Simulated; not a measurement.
# AlSi2H3O at 6 levels of theory: results, times and hardware

AlSi2H3O has 7 atoms, and is taken here as neutral and with spin multiplicity 1. A run at the CCSD(T)/def2-TZVPP level (199 basis functions) took 28 s, on 2 threads of an Intel Xeon 6975P-C (Granite Rapids).

Neighbour distances: Si–Si 2.10 Å, Al–Si 2.61 to 2.71 Å, Si–H 1.49 Å, O–H 0.97 Å. No bond of normal length joins H2O and AlSi2H, which come within 2.24 Å. Single points, computed with an electronic-structure code. Settings: def2-TZVPP (199 functions). Each run used 2 threads of an Intel Xeon 6975P-C (Granite Rapids).

| Method | Energy (hartree) | Correlation energy (hartree) | HOMO–LUMO gap (eV) | Wall time | Notes |
| --- | --- | --- | --- | --- | --- |
| PBE-D4 | −897.91063 | – | – | 2.7 s |  |
| r²SCAN-D4 | −898.28257 | – | – | 4.3 s |  |
| B3LYP-D4 | −898.47387 | – | – | 2.7 s |  |
| PBE0-D4 | −897.97244 | – | 2.64 | 3.3 s |  |
| ωB97M-V | −898.31821 | – | – | 9.0 s |  |
| CCSD(T) | −896.94186 | −0.61930 | – | 28 s | 16 frozen orbitals |

On like hardware and at like settings, r²SCAN-D4 took about 1.6 times as long as PBE-D4, ωB97M-V about 3.4 times and CCSD(T) about 11 times.

The CCSD(T) run was launched with `dft run in.yaml --threads 2 --pin off --events-out ev --progress --plain --max-ram 4352MiB`.

Each time is the wall time of a single run on a host shared with other jobs, which makes it rough. The program was a development build of December 2026, and later builds may differ in speed. Unless noted, its times include a search for a lower state from other starts. Results belong to these settings; their convergence is not shown here.
